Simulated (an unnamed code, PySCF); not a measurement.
# How long does CCSD(T) take for C2H2Br?

C2H2Br has 5 atoms, and is taken here with a charge of −1 and with spin multiplicity 1. A run at the CCSD(T)/def2-TZVPPD level (165 basis functions) finished in 50 s in the unnamed code, on 2 threads of an Arm Neoverse V1.

Neighbour distances: C–Br 2.11 Å, C–C 1.34 Å, C–H 1.09 Å. Single points, computed with the unnamed code. Settings: def2-TZVPPD (165 functions). Hardware for each run: 2 threads of an Arm Neoverse V1.

| Method | Energy (hartree) | Correlation energy (hartree) | HOMO–LUMO gap (eV) | Wall time | Notes |
| --- | --- | --- | --- | --- | --- |
| PBE-D4 | −2651.07369 | – | – | 2.0 s |  |
| r²SCAN-D4 | −2651.49568 | – | – | 4.6 s |  |
| B3LYP-D4 | −2651.60022 | – | – | 3.1 s |  |
| PBE0-D4 | −2651.16380 | – | 4.62 | 2.8 s |  |
| ωB97M-V | −2651.38029 | – | – | 10 s |  |
| CCSD(T) | −2649.93650 | −0.65562 | – | 50 s | 11 frozen orbitals |

With matching settings and hardware, r²SCAN-D4 took about 2.3 times as long as PBE-D4, ωB97M-V about 5.1 times and CCSD(T) about 26 times.

Another geometry was used too. Neighbour distances: C–Br 2.12 Å, C–C 1.35 Å, C–H 1.10 Å. Single points, run with PySCF 2.14.0 (with in-house routines). Settings: ma-def2-TZVP (134 functions); density fitting. Each one ran with 1 thread of an Arm Neoverse N1.

| Method | Energy (hartree) | HOMO–LUMO gap (eV) |
| --- | --- | --- |
| OPBE | −2652.26257 | 2.76 |
| M06-L | −2651.44535 | 3.39 |
| HF | −2649.27973 | 8.55 |
| B3LYP-D3(BJ) | −2651.59977 | 4.19 |

The highest filled level lies above zero in at least one run, where the extra charge is then held only by the finite basis.

The CCSD(T)/def2-TZVPPD run was launched with `dft run in.yaml --threads 2 --pin off --events-out ev --progress --plain --max-ram 4352MiB`.

Each time is the wall time of a single run on a host shared with other jobs, which makes it rough. The times of the unnamed code are those of a development build of December 2026. Unless noted, its times include a search for a lower state from other starts. Results belong to these settings; their convergence is not shown here.
